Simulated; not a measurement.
Timings for C8Y: BLYP, CCSD(T) and more

C8Y has 9 atoms, and is taken here with a charge of +1 and with spin multiplicity 1. A run at the CCSD(T)/def2-SVP level (143 basis functions) took 41 s, on 4 threads of an Arm Neoverse V2, building on an earlier run.

Neighbour distances: Y–C 2.19 to 2.27 Å, C–C 1.28 to 1.69 Å. Single points, computed with an electronic-structure code. Settings: no search from other starts; core potential; started from an earlier run. Hardware for each run: 4 threads of an Arm Neoverse V2.

Method        Basis                      Energy (hartree)  Correlation energy (hartree)  HOMO–LUMO gap (eV)  Wall time  Notes
BLYP-D4       def2-TZVP (288 functions)  −342.53576        –                             1.21                4.4 s
revPBE-D4     def2-TZVP (288 functions)  −342.64207        –                             1.23                3.5 s
r²SCAN-D4     def2-TZVP (288 functions)  −342.47394        –                             1.49                7.0 s
CAM-B3LYP-D4  def2-TZVP (288 functions)  −342.37923        –                             4.58                8.0 s
PBE0-D4       def2-TZVP (288 functions)  −342.24434        –                             2.77                5.5 s
MP2           def2-TZVP (288 functions)  −341.67448        −1.45244                      –                   15 s       8 frozen orbitals
CCSD(T)       def2-SVP (143 functions)   −341.15853        −1.28581                      –                   41 s       8 frozen orbitals

No ratio to BLYP-D4/def2-TZVP is drawn for the higher levels, because of different settings or a start from an earlier run.

The CCSD(T)/def2-SVP run was launched with:
    dft run in.yaml --threads 4 --pin off --events-out ev --progress --plain --max-ram 4787MiB

Each time is the wall time of a single run on a shared host, where other jobs can slow it. The program was a development build of December 2026, and later builds may differ in speed. Results belong to these settings; their convergence is not shown here.
